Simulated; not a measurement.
# The cost of calculations on Al36SiN35

The system is a supercell of composition Al36SiN35 with a charge of +1 per cell. A run at the HSE06 level (72 atoms, 1×1×1 shifted k mesh) needed 37 s, on 8 threads of an Intel Xeon 6975P-C (Granite Rapids), building on an earlier run. Every run below took under a minute.

Cell: 72 atoms, edges of 9.389, 9.389 and 10.035 Å, angles of 90°, 90° and 120°, 10.64 Å³ per atom. Single points with forces, run with an electronic-structure code. Settings: a 1×1×1 shifted k mesh; no spin polarisation. Each one ran with 8 threads of an Intel Xeon 6975P-C (Granite Rapids).

| Method | Basis | Gap (eV) | Largest force (eV/Å) | Wall time | Notes |
| --- | --- | --- | --- | --- | --- |
| PBE | PAW (an earlier set), 420 eV | 0.68 | 0.015 | 2.2 s | started from an earlier run |
| r²SCAN | PAW (an earlier set), 500 eV | 0.86 | 0.102 | 7.7 s |  |
| HSE06 | PAW (an earlier set), 420 eV | 1.53 | 0.227 | 37 s | started from an earlier run; also populations and analysis of states |

No ratio to PBE is drawn for r²SCAN or HSE06, since the runs differ in settings. From PBE to HSE06 the gap goes from 0.68 to 1.53 eV.

The HSE06 run was launched with `dft run input.yaml --threads 8 --pin off --max-ram 19783MiB --backend cpu --events-out ev --progress --plain --runs-dir out`.

Each time is the wall time of a single run on a host shared with other jobs, which makes it rough. The program was a development build of December 2026, and later builds may differ in speed. Gaps lie between the cell's highest filled and lowest empty level on the k mesh. The 1×1×1 mesh is coarse, and a denser one would cost more. Results belong to these settings; their convergence is not shown here.
